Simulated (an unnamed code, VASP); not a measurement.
# Timings for ZnC2H4O6: PBE and r²SCAN

The system is a periodic cell of composition ZnC2H4O6. A run at the r²SCAN level (26 atoms, 6×6×4 k mesh) needed 3.1 min in the unnamed code, on 1 thread of an Arm Neoverse V2.

Cell: 26 atoms, space group C2/c, edges of 6.708, 6.708 and 9.781 Å, angles of 123.7°, 123.7° and 48.5°, 10.07 Å³ per atom. Single points with forces, stress, populations and field gradients, computed with the unnamed code. Settings: a 6×6×4 k mesh; no spin polarisation. Each one ran with 1 thread of an Arm Neoverse V2.

| Method | Basis | Gap (eV) | Pressure (GPa) | Largest force (eV/Å) | Wall time |
| --- | --- | --- | --- | --- | --- |
| PBE | PAW, 420 eV | 3.22 | −0.6 | 0.309 | 85 s |
| r²SCAN | PAW, 500 eV | 3.65 | −4.8 | 0.821 | 3.1 min |

No cost ratio is given, since the runs differ in settings.

The cell is the same as above. Single point with forces, stress and field gradients, computed with VASP 6.6.1. Settings: plane waves to 580 eV with PAW (C, H, O, Zn); a 6×6×4 k mesh; no spin polarisation. r²SCAN result: gap 3.61 eV, pressure −4.2 GPa, largest force 0.439 eV/Å.

The r²SCAN (unnamed code) run was launched with `dft run input.yaml --threads 1 --pin off --max-ram 2560MiB --backend cpu --events-out ev --progress --plain --runs-dir out`.

Times are wall-clock times, each measured once on a shared host, where other jobs can slow it. The times of the unnamed code are those of a development build of December 2026. Gaps are read on the k mesh, which can miss the band edges. The results hold for the settings shown, and need not be converged.
